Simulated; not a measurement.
# Timings for InSiAsH5: HF and r²SCAN

InSiAsH5 (SMILES [AsH2][In].[SiH3]) has 8 atoms, and is taken here as neutral and with spin multiplicity 2. A run at the r²SCAN-D4/def2-SVP level (101 basis functions) finished in 4.8 s, on 2 threads of an Arm Neoverse V2. Every run below took under ten seconds.

Neighbour distances: In–As 2.84 Å, As–H 1.53 Å, Si–H 1.49 Å. No bond of normal length joins InAsH2 and SiH3, which come within 2.89 Å. Single points, run with an electronic-structure code. Settings: unrestricted. Each run used 2 threads of an Arm Neoverse V2.
- r²SCAN-D4 (def2-SVP, 101 functions; no search from other starts; core potential): 4.8 s; energy −2718.12664 hartree
- HF (STO-3G, 59 functions): 2.4 s; energy −8180.55470 hartree

No cost ratio is given, since the runs differ in settings. ⟨S²⟩ of the unrestricted determinant reaches 0.92, against 0.75 for a pure spin state.

The r²SCAN-D4/def2-SVP run was launched with `dft run input.yaml --threads 2 --pin off --max-ram 4350MiB --events-out events.jsonl --progress --plain --runs-dir runs`.

Each time is the wall time of a single run on a host shared with other jobs, which makes it rough. The times of the program are those of a development build of December 2026. Unless noted, its times include a search for a lower state from other starts. The results hold for the settings shown, and need not be converged.
